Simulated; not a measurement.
# Hg3ZnO4: results and run times by method

The system is a crystal of composition Hg3ZnO4. A run at the r²SCAN level (8 atoms, 6×6×6 k mesh) finished in 20 s, on 2 threads of an Arm Neoverse V2. Every run below took under a minute.

Cell: 8 atoms, space group P-43m, edges of 5.039 Å, angles of 90°, 15.99 Å³ per atom. Single points with forces, stress and bands on a path, run with an electronic-structure code. Settings: a 6×6×6 k mesh; no spin polarisation. Each run used 2 threads of an Arm Neoverse V2.

| Method | Basis | Gap (eV) | Pressure (GPa) | Largest force (eV/Å) | Wall time |
| --- | --- | --- | --- | --- | --- |
| PBE | PAW, 420 eV | none | 4.4 | 0.041 | 8.1 s |
| r²SCAN | PAW, 500 eV | none | 0.0 | 0.000 | 20 s |

No ratio is drawn from the two times, since the runs differ in settings.

The r²SCAN run was launched with `dft run input.yaml --threads 2 --pin off --max-ram 3686MiB --backend cpu --events-out ev --progress --plain --runs-dir out`.

Times are wall-clock times, each measured once on a shared host, where other jobs can slow it. The program was a development build of December 2026, and later builds may differ in speed. Results belong to these settings; their convergence is not shown here.
